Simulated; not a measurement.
How long does r²SCAN take for AgIn2?

The system is a crystal of composition AgIn2. A run at the r²SCAN level (3 atoms, 12×12×12 k mesh) finished in 81 s, on 1 thread of an Intel Xeon at 2.5 GHz (Skylake/Cascade Lake). Every run below took under five minutes.

Cell: 3 atoms, space group Fm-3m, edges of 4.760 Å, angles of 60°, 25.41 Å³ per atom. Single points with forces and stress, computed with an electronic-structure code. Settings: a 12×12×12 k mesh; no spin polarisation. Each run used 1 thread of an Intel Xeon at 2.5 GHz (Skylake/Cascade Lake).

Method  Basis        Gap (eV)  Pressure (GPa)  Wall time  Notes
PBE     PAW, 420 eV  none      0.0             2.4 min    also bands on a path, DOS, Bader charges and populations
r²SCAN  PAW, 500 eV  none      −2.4            81 s

No ratio is drawn from the two times, since the runs differ in settings.

The r²SCAN run was launched with:
    dft run input.yaml --threads 1 --pin off --max-ram 2560MiB --backend cpu --events-out ev --progress --plain --runs-dir out

Each time is the wall time of a single run on a shared host, where other jobs can slow it. The times of the program are those of a development build of December 2026. Results belong to these settings; their convergence is not shown here.
